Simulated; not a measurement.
How long does B3LYP take for C5H4O?

C5H4O (SMILES C#C.C#C.[C-]#[O+]) has 10 atoms, and is taken here as neutral and with spin multiplicity 1. A geometry optimisation at the B3LYP-D4/def2-TZVPP level (242 basis functions) took 30 s, on 4 threads of an Intel Xeon Platinum 8488C (Sapphire Rapids).

Neighbour distances at the start: C–O 1.14 Å, C–C 1.22 Å, C–H 1.08 to 1.09 Å. No bond of normal length joins C2H2, C2H2 and CO, which come within 2.50 Å. Geometry optimisations, computed with an electronic-structure code.

Method     Basis                       Energy (hartree)  Dipole (D)  Wall time  Hardware
PBE-D4     def2-SVP (104 functions)    −267.43599        0.38        7.6 s      4 threads, Arm Neoverse V2
r²SCAN-D4  def2-TZVPP (242 functions)  −267.91857        0.16        30 s       4 threads, Intel Xeon Platinum 8488C (Sapphire Rapids)
HF         6-31G* (98 functions)       −266.37772        0.27        8.5 s      4 threads, Arm Neoverse V2
B3LYP-D4   def2-TZVPP (242 functions)  −268.10322        0.13        30 s       4 threads, Intel Xeon Platinum 8488C (Sapphire Rapids)
PBE0-D4    def2-TZVPP (242 functions)  −267.75324        0.16        49 s       4 threads, Arm Neoverse V2

No ratio to PBE-D4/def2-SVP is drawn for r²SCAN-D4/def2-TZVPP, B3LYP-D4/def2-TZVPP or PBE0-D4/def2-TZVPP, since the runs differ in hardware or settings.

The B3LYP-D4/def2-TZVPP run was launched with:
    dft run input.yaml --threads 4 --pin off --max-ram 10240MiB --backend cpu --events-out ev --progress --plain --runs-dir out

Times are wall-clock times, each measured once on a shared host, where other jobs can slow it. The program was a development build of December 2026, and later builds may differ in speed. Unless noted, its times include a search for a lower state from other starts. Results belong to these settings; their convergence is not shown here.
